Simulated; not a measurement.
# What LDA and r²SCAN cost for W12Si24H

The system is a supercell of composition W12Si24H. A run at the r²SCAN level (37 atoms, 3×3×2 k mesh) needed 61 s, on 8 threads of an Arm Neoverse N1. Every run below took under five minutes.

Cell: 37 atoms, edges of 9.097, 9.097 and 13.646 Å, angles of 138.4°, 138.4° and 60.3°, 13.30 Å³ per atom. Single points with forces, computed with an electronic-structure code. Settings: a 3×3×2 k mesh; no spin polarisation. Hardware for each run: 8 threads of an Arm Neoverse N1.
- LDA (plane waves to 420 eV with PAW (an earlier set)): 28 s; no gap, largest force 0.133 eV/Å
- PBEsol (plane waves to 420 eV with PAW (an earlier set)): 28 s; no gap, largest force 0.056 eV/Å
- r²SCAN (plane waves to 500 eV with PAW (an earlier set)): 61 s; no gap, largest force 0.114 eV/Å

No ratio to LDA is drawn for r²SCAN, since the runs differ in settings.

The r²SCAN run was launched with `dft run input.yaml --threads 8 --pin off --max-ram 18841MiB --backend cpu --events-out ev --progress --plain --runs-dir out`.

Times are wall-clock times, each measured once on a shared host, where other jobs can slow it. The program was a development build of December 2026, and later builds may differ in speed. The 3×3×2 mesh is coarse, and a denser one would cost more. The results hold for the settings shown, and need not be converged.
